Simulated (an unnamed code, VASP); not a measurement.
# The cost of calculations on NiTe2

The system is a crystal of composition NiTe2. A run at the HSE06 level (6 atoms, 2×2×4 k mesh) needed 41 s in the unnamed code, on 4 threads of an Arm Neoverse V1.

Cell: 6 atoms, space group P4_2/mnm, edges of 6.006, 6.006 and 3.935 Å, angles of 90°, 23.66 Å³ per atom. Single points with forces and stress, run with the unnamed code. Settings: plane waves to 420 eV with PAW; no spin polarisation. Each one ran with 4 threads of an Arm Neoverse V1.
- PBE (4×4×4 mesh): 3.0 s; no gap, pressure 1.3 GPa, largest force 0.020 eV/Å
- HSE06 (2×2×4 mesh): 41 s; no gap, pressure −0.6 GPa, largest force 0.111 eV/Å

No ratio is drawn from the two times, since the runs differ in settings.

Starting cell: 6 atoms, space group P4_2/mnm, edges of 5.916, 5.916 and 3.905 Å, angles of 90°, 22.78 Å³ per atom. Relaxation of cell and atoms, computed with VASP 6.6.1. Settings: plane waves to 660 eV with PAW (Ni, Te); a 4×4×6 k mesh; no spin polarisation; r²SCAN+rVV10. Result: relaxed volume 23.35 Å³/atom, no gap.

The HSE06 run was launched with `dft run input.yaml --threads 4 --pin off --max-ram 4608MiB --backend cpu --events-out ev --progress --plain --runs-dir out`.

Each time is the wall time of a single run on a shared host, where other jobs can slow it. The times of the unnamed code are those of a development build of December 2026. The 2×2×4 mesh is coarse, and a denser one would cost more. The results hold for the settings shown, and need not be converged.
